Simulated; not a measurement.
# C7H7: results and run times by method

C7H7 (SMILES [CH2]c1ccccc1) has 14 atoms, and is taken here as neutral and with spin multiplicity 4, which need not be its ground state. A run at the RPA@PBE/def2-mTZVP level (154 basis functions) took 27 s, on 2 threads of an AMD EPYC 7R13 (Zen 3). Every run below took under a minute.

Neighbour distances: C–C 1.38 to 1.42 Å, C–H 1.08 Å. Single point with forces, run with an electronic-structure code. Settings: def2-TZVP (259 functions); unrestricted. revPBE0 took 19 s on 2 threads of an AMD EPYC 7R13 (Zen 3). Result: energy −270.73743 hartree, dipole 0.10 D.

Another geometry was used too. Neighbour distances: C–C 1.27 to 1.50 Å, C–H 0.97 to 1.19 Å. The geometry need not be a minimum. Single point, computed with an electronic-structure code. Settings: def2-mTZVP (154 functions); unrestricted. RPA@PBE (7 frozen orbitals) took 27 s on 2 threads of an AMD EPYC 7R13 (Zen 3). Result: energy −270.31046 hartree, correlation energy −1.39935 hartree.

The RPA@PBE/def2-mTZVP run was launched with `dft run in.yaml --threads 2 --pin off --events-out ev --progress --plain --max-ram 32768MiB --backend cpu`.

Each time is the wall time of a single run on a host shared with other jobs, which makes it rough. The program was a development build of December 2026, and later builds may differ in speed. Unless noted, its times include a search for a lower state from other starts. The results hold for the settings shown, and need not be converged.
